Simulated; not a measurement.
# What r²SCAN and CCSD(T) cost for GeSiH4BrCl

GeSiH4BrCl (SMILES Cl[SiH2][GeH2][Br]) has 8 atoms, and is taken here as neutral and with spin multiplicity 1. A run at the CCSD(T)/def2-SVP level (120 basis functions) took 36 s, on 2 threads of an AMD EPYC (Zen 3). Every run below took under a minute.

Neighbour distances include: Ge–Br 2.35 Å, Ge–Si 2.39 Å, Si–Cl 2.09 Å, Ge–H 1.55 Å. Single points, computed with an electronic-structure code. Each one ran with 2 threads of an AMD EPYC (Zen 3).
- MP2 (def2-TZVPP, 236 functions; 28 frozen orbitals): 20 s; energy −5399.50900 hartree, correlation energy −0.83956 hartree
- CCSD(T) (def2-SVP, 120 functions; 28 frozen orbitals): 36 s; energy −5398.56560 hartree, correlation energy −0.74166 hartree

No ratio is drawn from the two times, since the runs differ in settings.

Another geometry was used too. Neighbour distances include: Ge–Br 2.30 Å, Ge–Si 2.37 Å, Si–Cl 2.01 Å, Ge–H 1.52 Å. Single point, run with an electronic-structure code. Settings: def2-SVP (120 functions); no search from other starts. r²SCAN-D4 took 5.1 s on 2 threads of an AMD EPYC (Zen 3). Result: energy −5402.46441 hartree, HOMO–LUMO gap 5.36 eV.

The CCSD(T)/def2-SVP run was launched with `dft run input.yaml --threads 2 --pin off --max-ram 5220MiB --events-out events.jsonl --progress --plain --runs-dir runs`.

Each time is the wall time of a single run on a shared host, where other jobs can slow it. The program was a development build of December 2026, and later builds may differ in speed. Unless noted, its times include a search for a lower state from other starts. Results belong to these settings; their convergence is not shown here.
